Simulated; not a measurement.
# The cost of calculations on CH2SSi

CH2SSi has 5 atoms, and is taken here as neutral and with spin multiplicity 1. A run at the CCSD(T)/def2-TZVPP level (143 basis functions) finished in 5.0 s, on 2 threads of an Arm Neoverse V1.

Neighbour distances: C–S 1.63 Å, Si–C 1.65 Å, S–H 1.37 Å. Single points, computed with an electronic-structure code. Settings: def2-TZVPP (143 functions). Each run used 2 threads of an Arm Neoverse V1.
- PBE-D4: 1.2 s; energy −726.52252 hartree
- r²SCAN-D4: 2.5 s; energy −726.80433 hartree
- B3LYP-D4: 1.7 s; energy −726.92776 hartree
- PBE0-D4: 1.6 s; energy −726.57389 hartree, HOMO–LUMO gap 4.53 eV
- ωB97M-V: 5.5 s; energy −726.82014 hartree
- CCSD(T) (11 frozen orbitals): 5.0 s; energy −725.87016 hartree, correlation energy −0.50381 hartree

At the same numerical settings on the same kind of machine, r²SCAN-D4 took about 2.1 times as long as PBE-D4, ωB97M-V about 4.6 times and CCSD(T) about 4.1 times.

The CCSD(T) run was launched with `dft run in.yaml --threads 2 --pin off --events-out ev --progress --plain --max-ram 4352MiB`.

Times are wall-clock times, each measured once on a host shared with other jobs, which makes it rough. The program was a development build of December 2026, and later builds may differ in speed. Unless noted, its times include a search for a lower state from other starts. Results belong to these settings; their convergence is not shown here.
